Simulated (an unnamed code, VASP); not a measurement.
# The cost of calculations on Fe10

The system is an interface cell of composition Fe10. A relaxation of the atoms and part of the cell at the r²SCAN level (10 atoms, 14×10×5 k mesh) finished in 17 min in the unnamed code, on 4 threads of an Arm Neoverse V2.

Starting cell: 10 atoms, edges of 2.483, 4.054 and 12.197 Å, angles of 90°. Relaxation of the atoms and part of the cell, computed with the unnamed code. Further output: populations. Settings: plane waves to 500 eV with PAW (an earlier set); a 14×10×5 k mesh; spin-polarised. r²SCAN took 17 min on 4 threads of an Arm Neoverse V2. Result: no gap, net moment 26.79 μB.

Another structure of this composition: 10 atoms, edges of 4.004, 4.004 and 9.017 Å, angles of 90°, 90° and 120°. Single point with forces, stress and populations, computed with VASP 6.6.1. Settings: plane waves to 520 eV with PAW (Fe); a 12×12×6 k mesh; spin-polarised; PBE. Result: no gap, largest force 0.020 eV/Å, net moment 23.43 μB.

The r²SCAN run was launched with `dft run input.yaml --threads 4 --pin off --max-ram 12288MiB --backend cpu --events-out ev --progress --plain --runs-dir out`.

Each time is the wall time of a single run on a host shared with other jobs, which makes it rough. The times of the unnamed code are those of a development build of December 2026. With spin, its times can include a search for a lower state. Some runs may not have reached the lowest state. Results belong to these settings; their convergence is not shown here.
